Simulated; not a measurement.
# C2H4Al2 at 2 levels of theory: results, times and hardware

C2H4Al2 (SMILES [CH]1=[CH][AlH2-][Al+]1) has 8 atoms, and is taken here as neutral and with spin multiplicity 1. A run at the r²SCAN-D4/def2-SVP level (84 basis functions) took 3.6 s, on 2 threads of an Intel Xeon at 2.5 GHz (Skylake/Cascade Lake).

Neighbour distances include: Al–Al 2.63 Å, Al–C 1.97 to 2.03 Å, C–C 1.37 Å, Al–H 1.56 Å. Single points, run with an electronic-structure code. Each one ran with 2 threads of an Intel Xeon at 2.5 GHz (Skylake/Cascade Lake).

| Method | Basis | Energy (hartree) | HOMO–LUMO gap (eV) | Wall time | Notes |
| --- | --- | --- | --- | --- | --- |
| r²SCAN-D4 | def2-SVP (84 functions) | −563.07813 | 2.70 | 3.6 s | no search from other starts |
| HF | STO-3G (32 functions) | −555.04773 | – | 0.62 s |  |

No cost ratio is given, since the runs differ in settings.

The r²SCAN-D4/def2-SVP run was launched with `dft run input.yaml --threads 2 --pin off --max-ram 4350MiB --events-out events.jsonl --progress --plain --runs-dir runs`.

Each time is the wall time of a single run on a host shared with other jobs, which makes it rough. The times of the program are those of a development build of December 2026. Unless noted, its times include a search for a lower state from other starts. The results hold for the settings shown, and need not be converged.
